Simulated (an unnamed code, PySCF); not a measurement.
# C4H8F2O: results and run times by method

C4H8F2O (SMILES CC(O)C(F)CF) has 15 atoms, and is taken here as neutral and with spin multiplicity 1. An NMR calculation at the WP04/pcSseg-1 level (159 basis functions) finished in 32 s in PySCF, on 1 thread of an Arm Neoverse N1.

Neighbour distances include: C–F 1.37 to 1.38 Å, C–O 1.40 Å, C–C 1.53 to 1.54 Å, O–H 0.96 Å. NMR calculations, computed with PySCF 2.14.0 (with in-house routines). Settings: pcSseg-1 (159 functions); density fitting; continuum solvent, acetonitrile. Each run used 1 thread of an Arm Neoverse N1.
- LDA: 16 s; mean C shielding 108.1 ppm, mean H shielding 27.97 ppm, HOMO–LUMO gap 6.37 eV
- WP04: 32 s; mean C shielding 103.1 ppm, mean H shielding 28.76 ppm, HOMO–LUMO gap 8.54 eV

With matching settings and hardware, WP04 took about 2.0 times as long as LDA.

Another geometry was used too. Neighbour distances include: C–F 1.37 to 1.38 Å, C–O 1.41 Å, C–C 1.53 to 1.54 Å, O–H 0.97 Å. Single point, computed with the unnamed code. Settings: def2-SVP (138 functions); no search from other starts. r²SCAN-D4 result: energy −431.58991 hartree.

The r²SCAN-D4/def2-SVP run was launched with `dft run input.yaml --threads 4 --pin off --max-ram 7830MiB --events-out events.jsonl --progress --plain --runs-dir runs`.

Each time is the wall time of a single run on a shared host, where other jobs can slow it. The unnamed code was a development build of December 2026. The results hold for the settings shown, and need not be converged.
